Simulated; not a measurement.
# CuAl6: results and run times by method

CuAl6 has 7 atoms, and is taken here with a charge of −1 and with spin multiplicity 1. A run at the CCSD(T)/def2-SVPD level (178 basis functions) needed 65 s, on 4 threads of an Arm Neoverse N1, building on an earlier run. Every run below took under five minutes.

Neighbour distances: Cu–Al 2.48 Å, Al–Al 2.55 to 2.90 Å. Single points, run with an electronic-structure code. Settings: no search from other starts; started from an earlier run. Each run used 4 threads of an Arm Neoverse N1.

| Method | Basis | Energy (hartree) | Correlation energy (hartree) | HOMO–LUMO gap (eV) | Wall time | Notes |
| --- | --- | --- | --- | --- | --- | --- |
| LDA | def2-TZVPD (306 functions) | −3086.33409 | – | 1.45 | 7.0 s |  |
| PBE-D4 | def2-TZVPD (306 functions) | −3094.29690 | – | 1.45 | 16 s | also forces |
| r²SCAN-D4 | def2-TZVPD (306 functions) | −3095.13715 | – | 1.63 | 29 s |  |
| CAM-B3LYP-D4 | def2-TZVPD (306 functions) | −3095.34305 | – | 4.11 | 33 s |  |
| HSE06-D4 | def2-TZVPD (306 functions) | −3094.35035 | – | 1.90 | 25 s |  |
| PBE0-D4 | def2-TZVPD (306 functions) | −3094.38549 | – | 2.58 | 33 s |  |
| MP2 | def2-TZVPD (306 functions) | −3091.48409 | −1.04310 | – | 22 s | 39 frozen orbitals |
| CCSD(T) | def2-SVPD (178 functions) | −3090.57778 | −0.85930 | – | 65 s | 39 frozen orbitals |

No ratio to PBE-D4/def2-TZVPD is drawn for the higher levels, since the runs differ in settings.

The CCSD(T)/def2-SVPD run was launched with `dft run in.yaml --threads 4 --pin off --events-out ev --progress --plain --max-ram 4787MiB`.

Each time is the wall time of a single run on a host shared with other jobs, which makes it rough. The times of the program are those of a development build of December 2026. Results belong to these settings; their convergence is not shown here.
